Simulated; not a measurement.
# Timings for C2H7CuSi: HF and r²SCAN

C2H7CuSi has 11 atoms, and is taken here as neutral and with spin multiplicity 1. A run at the r²SCAN-D4/def2-SVP level (112 basis functions) needed 1.5 s, on 2 threads of an Intel Xeon 6975P-C (Granite Rapids).

Neighbour distances include: Cu–Si 2.89 Å, Si–C 1.86 Å, C–C 1.33 Å, Cu–H 1.51 to 1.54 Å. Single points, run with an electronic-structure code. Each run used 2 threads of an Intel Xeon 6975P-C (Granite Rapids).
- r²SCAN-D4 (def2-SVP, 112 functions; no search from other starts): 1.5 s; energy −2009.85957 hartree, HOMO–LUMO gap 1.96 eV
- HF (STO-3G, 44 functions): 0.64 s; energy −1984.64046 hartree

No ratio is drawn from the two times, since the runs differ in settings.

The r²SCAN-D4/def2-SVP run was launched with `dft run input.yaml --threads 2 --pin off --max-ram 4350MiB --events-out events.jsonl --progress --plain --runs-dir runs`.

Times are wall-clock times, each measured once on a shared host, where other jobs can slow it. The times of the program are those of a development build of December 2026. Unless noted, its times include a search for a lower state from other starts. Results belong to these settings; their convergence is not shown here.
